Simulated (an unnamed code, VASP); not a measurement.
Timings for Ca3RhTl: r²SCAN

The system is a periodic cell of composition Ca3RhTl. A run at the r²SCAN level (5 atoms, 8×6×6 k mesh) took 2.1 min in the unnamed code, on 1 thread of an Intel Xeon at 2.7 GHz.

Starting cell: 5 atoms, space group P-1, edges of 4.601, 5.885 and 6.370 Å, angles of 102°, 109.5° and 107.5°, 29.16 Å³ per atom. Relaxation of cell and atoms, computed with VASP 6.6.1. Settings: plane waves to 500 eV with PAW (Ca_sv, Rh_pv, Tl_d); an 8×6×6 k mesh; no spin polarisation; PBE. Result: relaxed volume 29.48 Å³/atom, no gap.

Another cell: 5 atoms, space group P-1, edges of 4.435, 5.920 and 6.523 Å, angles of 101.3°, 109° and 106.4°, 29.45 Å³ per atom. Single point with forces and stress, run with the unnamed code. Settings: plane waves to 500 eV with PAW; an 8×6×6 k mesh; no spin polarisation. r²SCAN took 2.1 min on 1 thread of an Intel Xeon at 2.7 GHz. Result: no gap, pressure −1.1 GPa, largest force 0.077 eV/Å.

The r²SCAN run was launched with:
    dft run input.yaml --threads 1 --pin off --max-ram 2560MiB --backend cpu --events-out ev --progress --plain --runs-dir out

Each time is the wall time of a single run on a host shared with other jobs, which makes it rough. The times of the unnamed code are those of a development build of December 2026. The results hold for the settings shown, and need not be converged.
